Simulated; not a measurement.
# Timings for HgCd5O6: PBE, r²SCAN and more

The system is a crystal of composition HgCd5O6. A run at the r²SCAN level (12 atoms, 8×8×8 k mesh) finished in 18 min, on 1 thread of an Intel Xeon at 2.5 GHz (Skylake/Cascade Lake).

Cell: 12 atoms, space group Cmmm, edges of 7.632, 7.632 and 4.776 Å, angles of 90°, 90° and 143.5°, 13.79 Å³ per atom. Single points with forces, stress, bands on a path, DOS, populations and fields on a grid, computed with an electronic-structure code. Settings: an 8×8×8 k mesh; no spin polarisation. Each one ran with 1 thread of an Intel Xeon at 2.5 GHz (Skylake/Cascade Lake).
- PBE (plane waves to 420 eV with PAW): 9.7 min; no gap, pressure 0.0 GPa, largest force 0.000 eV/Å
- PBEsol (plane waves to 420 eV with PAW): 9.7 min; no gap, pressure −6.3 GPa, largest force 0.018 eV/Å
- r²SCAN (plane waves to 500 eV with PAW): 18 min; no gap, pressure −5.2 GPa, largest force 0.038 eV/Å

No ratio to PBE is drawn for r²SCAN, since the runs differ in settings.

The r²SCAN run was launched with `dft run input.yaml --threads 1 --pin off --max-ram 2560MiB --backend cpu --events-out ev --progress --plain --runs-dir out`.

Each time is the wall time of a single run on a shared host, where other jobs can slow it. The program was a development build of December 2026, and later builds may differ in speed. Results belong to these settings; their convergence is not shown here.
